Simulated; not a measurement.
# What PBE and PBE0 cost for Li12

Li12 has 12 atoms, and is taken here with a charge of −1 and with spin multiplicity 2. A run at the PBE0/def2-TZVPD level (204 basis functions) finished in 21 s, on 4 threads of an Arm Neoverse V2, building on an earlier run. Every run below took under a minute.

Neighbour distances: Li–Li 2.54 to 3.19 Å. Single points, computed with an electronic-structure code. Settings: def2-TZVPD (204 functions); unrestricted; no search from other starts; started from an earlier run. Hardware for each run: 4 threads of an Arm Neoverse V2.
- PBE: 17 s; energy −90.02459 hartree
- r²SCAN: 50 s; energy −90.22297 hartree
- PBE0: 21 s; energy −90.06892 hartree

No ratio to PBE is drawn for r²SCAN or PBE0, because of a start from an earlier run. The highest filled level lies above zero in at least one run, where the extra charge is then held only by the finite basis. ⟨S²⟩ of the unrestricted determinant reaches 1.54, against 0.75 for a pure spin state.

The PBE0 run was launched with `dft run in.yaml --threads 4 --pin off --events-out ev --progress --plain --max-ram 3916MiB`.

Each time is the wall time of a single run on a host shared with other jobs, which makes it rough. The program was a development build of December 2026, and later builds may differ in speed. Results belong to these settings; their convergence is not shown here.
